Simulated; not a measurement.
# Timings for InSi2HCl2: HF and r²SCAN

InSi2HCl2 has 6 atoms, and is taken here as neutral and with spin multiplicity 1. A run at the r²SCAN-D4/def2-SVP level (103 basis functions) needed 9.9 s, on 1 thread of an AMD EPYC (Zen 3). Every run below took under a minute.

Neighbour distances include: In–Cl 2.69 to 2.79 Å, In–Si 2.98 Å, Si–Cl 2.27 to 2.66 Å, Si–Si 2.31 Å. Single points, run with an electronic-structure code. Each run used 1 thread of an AMD EPYC (Zen 3).

| Method | Basis | Energy (hartree) | HOMO–LUMO gap (eV) | Wall time | Notes |
| --- | --- | --- | --- | --- | --- |
| r²SCAN-D4 | def2-SVP (103 functions) | −1689.66297 | 1.22 | 9.9 s | no search from other starts; core potential |
| HF | STO-3G (64 functions) | −7163.86126 | – | 3.9 s |  |

No ratio is drawn from the two times, since the runs differ in settings.

The r²SCAN-D4/def2-SVP run was launched with `dft run input.yaml --threads 1 --pin off --max-ram 2610MiB --events-out events.jsonl --progress --plain --runs-dir runs`.

Each time is the wall time of a single run on a shared host, where other jobs can slow it. The program was a development build of December 2026, and later builds may differ in speed. Unless noted, its times include a search for a lower state from other starts. The results hold for the settings shown, and need not be converged.
